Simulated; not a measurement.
# Timings for CuPBrF3: MP2 and CCSD(T)

CuPBrF3 has 6 atoms, and is taken here as neutral and with spin multiplicity 3, which need not be its ground state. A run at the CCSD(T)/def2-SVP level (123 basis functions) needed 5.8 min, on 2 threads of an Arm Neoverse V1. Every run below took under ten minutes.

Neighbour distances: Cu–Br 2.22 Å, Cu–P 2.29 Å, Cu–F 1.91 Å, P–F 1.59 to 2.00 Å. Single points, computed with an electronic-structure code. Settings: unrestricted. Each run used 2 threads of an Arm Neoverse V1.

| Method | Basis | Energy (hartree) | Correlation energy (hartree) | Wall time | Notes |
| --- | --- | --- | --- | --- | --- |
| MP2 | def2-TZVPP (247 functions) | −4852.56740 | −1.90101 | 1.9 min | 22 frozen orbitals |
| CCSD(T) | def2-SVP (123 functions) | −4850.83724 | −1.24733 | 5.8 min | 22 frozen orbitals |

No ratio is drawn from the two times, since the runs differ in settings.

The CCSD(T)/def2-SVP run was launched with `dft run input.yaml --threads 2 --pin off --max-ram 5220MiB --events-out events.jsonl --progress --plain --runs-dir runs`.

Times are wall-clock times, each measured once on a shared host, where other jobs can slow it. The program was a development build of December 2026, and later builds may differ in speed. Unless noted, its times include a search for a lower state from other starts. The results hold for the settings shown, and need not be converged.
